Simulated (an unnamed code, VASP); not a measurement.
# What HSE06 cost for Ge15S32

The system is a slab of composition Ge15S32. A run at the HSE06 level (47 atoms, 1×1×1 k mesh) needed 11 min in the unnamed code, on 7 threads of an Arm Neoverse V2.

Cell: 47 atoms, edges of 13.580, 13.580 and 18.000 Å, angles of 90°, 90° and 120°. Single point with forces, populations and analysis of states, computed with the unnamed code. Settings: plane waves to 420 eV with PAW; a 1×1×1 k mesh; no spin polarisation. HSE06 took 11 min on 7 threads of an Arm Neoverse V2. Result: largest force 0.289 eV/Å.

At one k point in this cell, the results of HSE06 may be off.

The cell is the same as above. Single point with forces and stress, computed with VASP 6.6.1. Settings: plane waves to 410 eV with PAW (Ge_d, S); a 1×1×1 k mesh; no spin polarisation. Result: largest force 0.030 eV/Å.

The HSE06 run was launched with `dft run in.yaml --threads 7 --pin off --max-ram 13300MiB --runs-dir r --events-out ev --progress --plain`.

Times are wall-clock times, each measured once on a shared host, where other jobs can slow it. The times of the unnamed code are those of a development build of December 2026. The results hold for the settings shown, and need not be converged.
